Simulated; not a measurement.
The cost of calculations on TaBr2

The system is a crystal of composition TaBr2. A run at the r²SCAN level (3 atoms, 12×12×4 k mesh) needed 13 s, on 1 thread of an Arm Neoverse V2. Every run below took under a minute.

Starting cell: 3 atoms, space group P-3m1, edges of 3.850, 3.850 and 6.330 Å, angles of 90°, 90° and 120°, 27.09 Å³ per atom. Relaxation of cell and atoms, run with an electronic-structure code. Settings: plane waves to 420 eV with PAW; a 6×6×3 k mesh; no spin polarisation. PBE took 15 s on 1 thread of an Arm Neoverse V2. Result: relaxed volume 24.23 Å³/atom, no gap.

Another cell: 3 atoms, space group P-3m1, edges of 3.308, 3.308 and 8.353 Å, angles of 90°, 90° and 120°, 26.38 Å³ per atom. Single point with forces and stress, computed with an electronic-structure code. Settings: plane waves to 500 eV with PAW; a 12×12×4 k mesh; no spin polarisation. r²SCAN took 13 s on 1 thread of an Arm Neoverse V2. Result: no gap, pressure −0.9 GPa, largest force 0.075 eV/Å.

The r²SCAN run was launched with:
    dft run input.yaml --threads 1 --pin off --max-ram 2560MiB --backend cpu --events-out ev --progress --plain --runs-dir out

Each time is the wall time of a single run on a host shared with other jobs, which makes it rough. The program was a development build of December 2026, and later builds may differ in speed. Results belong to these settings; their convergence is not shown here.
